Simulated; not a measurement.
# How long does r²SCAN take for C5H5NO3?

C5H5NO3 (SMILES Cc1conc1C(=O)O) has 14 atoms, and is taken here as neutral and with spin multiplicity 1. A run at the r²SCAN-D4/def2-SVP level (151 basis functions) finished in 1.8 s, on 4 threads of an Arm Neoverse V1.

Neighbour distances include: N–O 1.34 Å, C–O 1.21 to 1.34 Å, C–N 1.31 Å, C–C 1.37 to 1.48 Å. Single points, run with an electronic-structure code. Each run used 4 threads of an Arm Neoverse V1.

| Method | Basis | Energy (hartree) | Wall time | Notes |
| --- | --- | --- | --- | --- |
| r²SCAN-D4 | def2-SVP (151 functions) | −473.33120 | 1.8 s | no search from other starts |
| HF | STO-3G (50 functions) | −465.15373 | 0.22 s |  |

No ratio is drawn from the two times, since the runs differ in settings.

The r²SCAN-D4/def2-SVP run was launched with `dft run input.yaml --threads 4 --pin off --max-ram 7830MiB --events-out events.jsonl --progress --plain --runs-dir runs`.

Each time is the wall time of a single run on a host shared with other jobs, which makes it rough. The times of the program are those of a development build of December 2026. Unless noted, its times include a search for a lower state from other starts. Results belong to these settings; their convergence is not shown here.
